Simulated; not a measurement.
# How long does CCSD(T) take for Li3?

Li3 has 3 atoms, and is taken here with a charge of +1 and with spin multiplicity 1. A run at the CCSD(T)/def2-TZVPP level (57 basis functions) took 0.20 s, on 4 threads of an Arm Neoverse V2, building on an earlier run.

Neighbour distances: Li–Li 3.05 Å. Single points, run with an electronic-structure code. Settings: no search from other starts. Each one ran with 4 threads of an Arm Neoverse V2.

| Method | Basis | Energy (hartree) | Correlation energy (hartree) | HOMO–LUMO gap (eV) | Wall time | Notes |
| --- | --- | --- | --- | --- | --- | --- |
| PBE | def2-TZVP (42 functions) | −22.28171 | – | 2.16 | 0.15 s | started from an earlier run |
| revPBE | def2-TZVP (42 functions) | −22.35379 | – | 2.16 | 0.20 s | started from an earlier run |
| r²SCAN | STO-3G (15 functions) | −22.01155 | – | – | 0.40 s | also forces |
| HF | STO-3G (15 functions) | −21.85832 | – | 7.01 | 0.05 s |  |
| LC-ωPBE | def2-TZVP (42 functions) | −22.30929 | – | 6.71 | 0.25 s | started from an earlier run |
| r²SCANh | def2-TZVP (42 functions) | −22.33503 | – | 2.98 | 0.45 s | started from an earlier run |
| ωB97M-V | def2-TZVP (42 functions) | −22.31955 | – | 5.69 | 0.55 s | started from an earlier run |
| PBE-QIDH | def2-TZVP (42 functions) | −22.30503 | – | – | 0.30 s | no frozen orbitals; started from an earlier run |
| MP2 | def2-TZVP (42 functions) | −22.27787 | −0.10528 | – | 0.10 s | no frozen orbitals; started from an earlier run |
| RPA@PBE | def2-TZVP (42 functions) | −22.40743 | −0.24108 | – | 0.25 s | no frozen orbitals; started from an earlier run |
| CCSD(T) | def2-TZVPP (57 functions) | −22.30798 | −0.13408 | – | 0.20 s | no frozen orbitals; started from an earlier run |

No ratio to PBE/def2-TZVP is drawn for the higher levels, because of different settings or a start from an earlier run.

The CCSD(T)/def2-TZVPP run was launched with `dft run in.yaml --threads 4 --pin off --events-out ev --progress --plain --max-ram 3916MiB`.

Each time is the wall time of a single run on a host shared with other jobs, which makes it rough. The program was a development build of December 2026, and later builds may differ in speed. The results hold for the settings shown, and need not be converged.
